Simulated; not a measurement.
# What PBE and CCSD(T) cost for CH2ClSi2

CH2ClSi2 (SMILES [Si-]#C[SiH2]Cl) has 6 atoms, and is taken here with a charge of −1 and with spin multiplicity 1. A run at the CCSD(T)/def2-TZVPPD level (218 basis functions) finished in 83 s, on 2 threads of an Arm Neoverse V2. Every run below took under five minutes.

Neighbour distances: Si–Cl 2.14 Å, Si–C 1.65 to 1.76 Å, Si–H 1.50 Å. Single points, run with an electronic-structure code. Settings: def2-TZVPPD (218 functions). Each run used 2 threads of an Arm Neoverse V2.

| Method | Energy (hartree) | Correlation energy (hartree) | HOMO–LUMO gap (eV) | Wall time | Notes |
| --- | --- | --- | --- | --- | --- |
| PBE-D4 | −1078.04871 | – | – | 3.3 s |  |
| r²SCAN-D4 | −1078.47155 | – | – | 7.0 s |  |
| B3LYP-D4 | −1078.64691 | – | – | 5.5 s |  |
| PBE0-D4 | −1078.13589 | – | 4.64 | 5.5 s |  |
| ωB97M-V | −1078.50054 | – | – | 15 s |  |
| CCSD(T) | −1077.11274 | −0.65992 | – | 83 s | 16 frozen orbitals |

On like hardware and at like settings, r²SCAN-D4 took about 2.2 times as long as PBE-D4, ωB97M-V about 4.6 times and CCSD(T) about 25 times.

The CCSD(T) run was launched with `dft run in.yaml --threads 2 --pin off --events-out ev --progress --plain --max-ram 4352MiB`.

Times are wall-clock times, each measured once on a shared host, where other jobs can slow it. The program was a development build of December 2026, and later builds may differ in speed. Unless noted, its times include a search for a lower state from other starts. Results belong to these settings; their convergence is not shown here.
